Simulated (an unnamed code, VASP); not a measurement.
# Timings for PtNi: HSE06

The system is a crystal of composition PtNi. A run at the HSE06 level (4 atoms, 4×4×3 k mesh) took 51 min in VASP, with 1 MPI rank on an Intel Xeon.

Starting cell: 4 atoms, space group P6_3/mmc, edges of 3.971, 3.971 and 5.237 Å, angles of 90°, 90° and 120°, 17.88 Å³ per atom. Relaxation of cell and atoms, run with the unnamed code. Further output: populations. Settings: plane waves to 420 eV with PAW; a 6×6×4 k mesh; spin-polarised; PBEsol. Result: relaxed volume 14.84 Å³/atom, no gap, net moment 0.65 μB.

Another cell: 4 atoms, space group P6_3/mmc, edges of 3.285, 3.285 and 4.531 Å, angles of 90°, 90° and 60°, 10.58 Å³ per atom. Single point with forces and stress, run with VASP 6.6.1. Settings: plane waves to 520 eV with PAW (Ni, Pt); a 4×4×3 k mesh; no spin polarisation. HSE06 took 51 min with 1 MPI rank on an Intel Xeon. Result: no gap, pressure 134.8 GPa.

The time of HSE06 includes a first step with PBE, which took 9.4 s.

Each step of the HSE06 run was launched with `mpirun -np 1 vasp_std > vasp.out`.

Each time is the wall time of a single run on a host shared with other jobs, which makes it rough. The 4×4×3 mesh is coarse, and a denser one would cost more. Some runs may not have reached the lowest state. Results belong to these settings; their convergence is not shown here.
